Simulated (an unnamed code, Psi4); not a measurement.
# What PBE and CCSD(T) cost for NiCl2

NiCl2 has 3 atoms, and is taken here as neutral and with spin multiplicity 1. A run at the CCSD(T)/def2-TZVPP level (148 basis functions) needed 18 s in the unnamed code, on 4 threads of an Arm Neoverse N1, building on an earlier run.

Neighbour distances: Ni–Cl 2.03 Å. Single points, run with the unnamed code. Settings: no search from other starts; started from an earlier run. Each run used 4 threads of an Arm Neoverse N1.

| Method | Basis | Energy (hartree) | Correlation energy (hartree) | HOMO–LUMO gap (eV) | Dipole (D) | Wall time | Notes |
| --- | --- | --- | --- | --- | --- | --- | --- |
| PBE-D4 | def2-TZVP (119 functions) | −2428.20848 | – | – | 2.20 | 1.6 s | also forces |
| r²SCAN-D4 | def2-TZVP (119 functions) | −2428.73347 | – | 0.28 | – | 3.7 s |  |
| HF | def2-TZVP (119 functions) | −2425.86959 | – | 11.97 | – | 2.4 s |  |
| B3LYP-D4 | def2-TZVP (119 functions) | −2428.87807 | – | 2.58 | – | 1.9 s |  |
| LC-ωPBE | def2-TZVP (119 functions) | −2428.33524 | – | 7.94 | – | 3.7 s |  |
| ωB97M-V | def2-TZVP (119 functions) | −2428.66332 | – | 7.88 | – | 16 s |  |
| MP2 | def2-TZVP (119 functions) | −2426.83412 | −0.96451 | – | – | 4.3 s | 15 frozen orbitals |
| CCSD(T) | def2-TZVPP (148 functions) | −2427.04282 | −1.16702 | – | – | 18 s | 15 frozen orbitals |

No ratio to PBE-D4/def2-TZVP is drawn for the higher levels, since the runs differ in settings. The T1 diagnostic reaches 0.059, so coupled cluster is less dependable here than usual.

Another geometry was used too. Neighbour distances: Ni–Cl 1.93 to 1.94 Å. Single points, computed with Psi4 1.11. Settings: def2-TZVP (119 functions). Each run used 1 thread of an Intel Xeon 6975P-C (Granite Rapids).

| Method | Energy (hartree) | Correlation energy (hartree) | Notes |
| --- | --- | --- | --- |
| DSD-PBEP86 | −2427.56626 | – | 15 frozen orbitals; density fitting for correlation |
| MP3 | −2426.75452 | −0.90293 | 15 frozen orbitals |

The CCSD(T)/def2-TZVPP run was launched with `dft run in.yaml --threads 4 --pin off --events-out ev --progress --plain --max-ram 3916MiB`.

Each time is the wall time of a single run on a shared host, where other jobs can slow it. The times of the unnamed code are those of a development build of December 2026. Results belong to these settings; their convergence is not shown here.
